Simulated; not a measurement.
# How long does CCSD(T) take for C4H4N2OSi?

C4H4N2OSi (SMILES N#Cc1ncoc1[SiH3]) has 12 atoms, and is taken here as neutral and with spin multiplicity 1. A run at the CCSD(T)/def2-SVP level (136 basis functions) finished in 31 s, on 2 threads of an Intel Xeon Platinum 8259CL (Cascade Lake). Every run below took under a minute.

Neighbour distances include: Si–C 1.89 Å, C–O 1.35 to 1.37 Å, C–N 1.16 to 1.39 Å, C–C 1.38 to 1.43 Å. Single points, run with an electronic-structure code. Each one ran with 2 threads of an Intel Xeon Platinum 8259CL (Cascade Lake).

| Method | Basis | Energy (hartree) | Correlation energy (hartree) | Wall time | Notes |
| --- | --- | --- | --- | --- | --- |
| MP2 | def2-TZVPP (315 functions) | −627.94285 | −1.34725 | 19 s | 12 frozen orbitals |
| CCSD(T) | def2-SVP (136 functions) | −627.28558 | −1.18308 | 31 s | 12 frozen orbitals |

No ratio is drawn from the two times, since the runs differ in settings.

Another geometry was used too. Neighbour distances include: Si–C 1.88 Å, C–O 1.34 to 1.35 Å, C–N 1.15 to 1.37 Å, C–C 1.38 to 1.40 Å. Single point, run with an electronic-structure code. Settings: def2-SVP (136 functions); no search from other starts. r²SCAN-D4 took 2.7 s on 2 threads of an Intel Xeon Platinum 8259CL (Cascade Lake). Result: energy −628.45040 hartree, HOMO–LUMO gap 4.62 eV.

The CCSD(T)/def2-SVP run was launched with `dft run input.yaml --threads 2 --pin off --max-ram 5220MiB --events-out events.jsonl --progress --plain --runs-dir runs`.

Each time is the wall time of a single run on a host shared with other jobs, which makes it rough. The times of the program are those of a development build of December 2026. Unless noted, its times include a search for a lower state from other starts. Results belong to these settings; their convergence is not shown here.
